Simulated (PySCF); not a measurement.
C4H10GeSi at 2 levels of theory: results, times and hardware

C4H10GeSi (SMILES C#[C][GeH2][CH2][SiH2]C) has 16 atoms, and is taken here as neutral and with spin multiplicity 1. An NMR calculation at the PBE0/pcSseg-1 level (183 basis functions) finished in 36 s in PySCF, on 1 thread of an Arm Neoverse V1. Every run below took under a minute.

Neighbour distances include: Ge–C 1.90 to 1.97 Å, Si–C 1.90 Å, C–C 1.20 Å, Ge–H 1.50 to 1.51 Å. NMR calculation with field gradients and fields on a grid, computed with PySCF 2.14.0 (with in-house routines). Settings: pcSseg-1 (183 functions); density fitting. PBE0 took 36 s on 1 thread of an Arm Neoverse V1. Result: mean C shielding 142.4 ppm, mean H shielding 29.69 ppm, HOMO–LUMO gap 8.23 eV.

Another geometry was used too. Neighbour distances include: Ge–C 1.90 to 1.97 Å, Si–C 1.89 to 1.90 Å, C–C 1.20 Å, Ge–H 1.50 to 1.51 Å. NMR calculation, run with PySCF 2.14.0 (with in-house routines). Settings: pcSseg-1 (183 functions); density fitting; continuum solvent, tetrahydrofuran. KT2 took 16 s on 1 thread of an Arm Neoverse V2. Result: mean C shielding 143.6 ppm, mean H shielding 29.37 ppm, HOMO–LUMO gap 6.01 eV.

Times are wall-clock times, each measured once on a shared host, where other jobs can slow it. Results belong to these settings; their convergence is not shown here.
